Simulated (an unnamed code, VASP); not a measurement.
# How long does HSE06 take for Li32HBr32?

The system is a supercell of composition Li32HBr32 with a charge of +1 per cell. A run at the HSE06 level (65 atoms, 1×1×1 shifted k mesh) took 3.6 min in the unnamed code, on 7 threads of an Arm Neoverse V2.

Cell: 65 atoms, edges of 10.823 Å, angles of 90°, 19.50 Å³ per atom. Single points with forces, populations and analysis of states, computed with the unnamed code. Settings: a 1×1×1 shifted k mesh; no spin polarisation; symmetry off. Hardware for each run: 7 threads of an Arm Neoverse V2.
- r²SCAN (plane waves to 500 eV with PAW): 44 s; gap 5.08 eV, largest force 0.045 eV/Å
- HSE06 (plane waves to 420 eV with PAW): 3.6 min; gap 5.78 eV, largest force 0.141 eV/Å

No cost ratio is given, since the runs differ in settings.

Cell: 65 atoms, edges of 10.823 Å, angles of 90°, 19.50 Å³ per atom. Its atoms' positions may differ from those above. Single point with forces, stress and fields on a grid, computed with VASP 6.6.1. Settings: plane waves to 650 eV with PAW (Br, H, Li_sv); a 1×1×1 shifted k mesh; no spin polarisation; symmetry off. PBEsol result: largest force 0.011 eV/Å.

The HSE06 run was launched with `dft run in.yaml --threads 7 --pin off --max-ram 13300MiB --runs-dir r --events-out ev --progress --plain`.

Times are wall-clock times, each measured once on a host shared with other jobs, which makes it rough. The unnamed code was a development build of December 2026, and later builds may differ in speed. Gaps lie between the cell's highest filled and lowest empty level on the k mesh. Results belong to these settings; their convergence is not shown here.
